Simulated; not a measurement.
# C3H6FI at 2 levels of theory: results, times and hardware

C3H6FI (SMILES CCC(F)I) has 11 atoms, and is taken here as neutral and with spin multiplicity 1. A run at the r²SCAN-D4/def2-SVP level (112 basis functions) took 2.5 s, on 2 threads of an Arm Neoverse V1. Every run below took under ten seconds.

Neighbour distances: C–I 2.18 Å, C–F 1.36 Å, C–C 1.51 to 1.52 Å, C–H 1.09 Å. Single points, computed with an electronic-structure code. Each run used 2 threads of an Arm Neoverse V1.
- r²SCAN-D4 (def2-SVP, 112 functions; no search from other starts; core potential): 2.5 s; energy −515.30381 hartree
- HF (STO-3G, 53 functions): 0.46 s; energy −7064.44625 hartree

No ratio is drawn from the two times, since the runs differ in settings.

The r²SCAN-D4/def2-SVP run was launched with `dft run input.yaml --threads 2 --pin off --max-ram 4350MiB --events-out events.jsonl --progress --plain --runs-dir runs`.

Times are wall-clock times, each measured once on a shared host, where other jobs can slow it. The program was a development build of December 2026, and later builds may differ in speed. Unless noted, its times include a search for a lower state from other starts. The results hold for the settings shown, and need not be converged.
